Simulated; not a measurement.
# What PBEsol and HSE06 cost for Ga33N32

The system is a supercell of composition Ga33N32 with a charge of +1 per cell. A run at the HSE06 level (65 atoms, 1×1×1 shifted k mesh) needed 24 s, on one NVIDIA GB300 GPU and 8 threads of an Arm Neoverse V2. Every run below took under a minute.

Cell: 65 atoms, edges of 8.996 Å, angles of 90°, 11.20 Å³ per atom. Single point with forces, populations and analysis of states, computed with an electronic-structure code. Settings: plane waves to 420 eV with PAW; a 1×1×1 shifted k mesh; no spin polarisation; symmetry off. HSE06 took 24 s on one NVIDIA GB300 GPU and 8 threads of an Arm Neoverse V2. Result: gap 1.67 eV, largest force 0.257 eV/Å.

Starting cell: 65 atoms, edges of 8.996 Å, angles of 90°, 11.20 Å³ per atom. Its atoms' positions may differ from those above. Relaxation of the atoms, computed with an electronic-structure code. Further output: populations. Settings: plane waves to 420 eV with PAW; a 1×1×1 shifted k mesh; no spin polarisation; symmetry off. PBEsol took 20 s on one NVIDIA GB300 GPU and 8 threads of an Arm Neoverse V2. Result: gap 0.83 eV.

The HSE06 run was launched with `dft run in.yaml --threads 8 --pin off --max-ram 118750MiB --runs-dir r --events-out ev --progress --plain --backend cuda --devices 0,`.

Each time is the wall time of a single run on a host shared with other jobs, which makes it rough. Other jobs may have used the GPU too. The program was a development build of December 2026, and later builds may differ in speed. Gaps lie between the cell's highest filled and lowest empty level on the k mesh. The 1×1×1 mesh is coarse, and a denser one would cost more. Results belong to these settings; their convergence is not shown here.
